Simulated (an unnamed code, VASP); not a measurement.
# The cost of calculations on Si

The system is a crystal of composition Si. A run at the HSE06 level (8 atoms, 4×4×4 k mesh) needed 72 s in the unnamed code, on one NVIDIA H100 GPU and 2 threads of an AMD EPYC 7R13 (Zen 3).

Cell: 8 atoms, space group R-3, edges of 5.759 Å, angles of 109.8°, 18.12 Å³ per atom. Single points with forces and stress, run with the unnamed code. Settings: no spin polarisation.

| Method | Basis | k mesh | Gap (eV) | Pressure (GPa) | Largest force (eV/Å) | Wall time | Hardware | Notes |
| --- | --- | --- | --- | --- | --- | --- | --- | --- |
| PBE | PAW, 420 eV | 3×3×3 | 0.93 | 0.9 | 0.255 | 6.2 s | 2 threads, Intel Xeon at 2.5 GHz (Skylake/Cascade Lake) |  |
| r²SCAN | PAW, 500 eV | 6×6×6 | none | 0.3 | 0.011 | 15 s | 4 threads, Arm Neoverse V2 | also bands on a path and band characters |
| HSE06 | PAW, 420 eV | 4×4×4 | 0.25 | −0.8 | 0.054 | 72 s | 1 × NVIDIA H100 + 2 threads, AMD EPYC 7R13 (Zen 3) | also bands on a path |
| PBE0 | PAW, 420 eV | 4×4×4 | 0.87 | −1.0 | 0.083 | 25 s | 1 × NVIDIA H100 + 2 threads, AMD EPYC 7R13 (Zen 3) |  |

No ratio to PBE is drawn for r²SCAN, HSE06 or PBE0, since the runs differ in hardware and settings.

The starting cell is the same as above. Relaxations of cell and atoms, run with VASP 6.6.1. Settings: plane waves to 600 eV with PAW (Si); no spin polarisation.

| Method | k mesh | Relaxed volume (Å³/atom) | Gap (eV) | Hardware |
| --- | --- | --- | --- | --- |
| LDA | 9×9×9 | 17.48 | none | 1 MPI rank, Intel Xeon |
| r²SCAN | 12×12×12 | 18.14 | none | 4 MPI ranks, Intel Xeon 6975P-C (Granite Rapids) |

Each step of the r²SCAN (VASP) run was launched with `mpirun -np 4 vasp_std > vasp.out`.

Times are wall-clock times, each measured once on a shared host, where other jobs can slow it. Other jobs may have used the GPU too. The unnamed code was a development build of December 2026, and later builds may differ in speed. Gaps are read on the k mesh, which can miss the band edges. The results hold for the settings shown, and need not be converged.
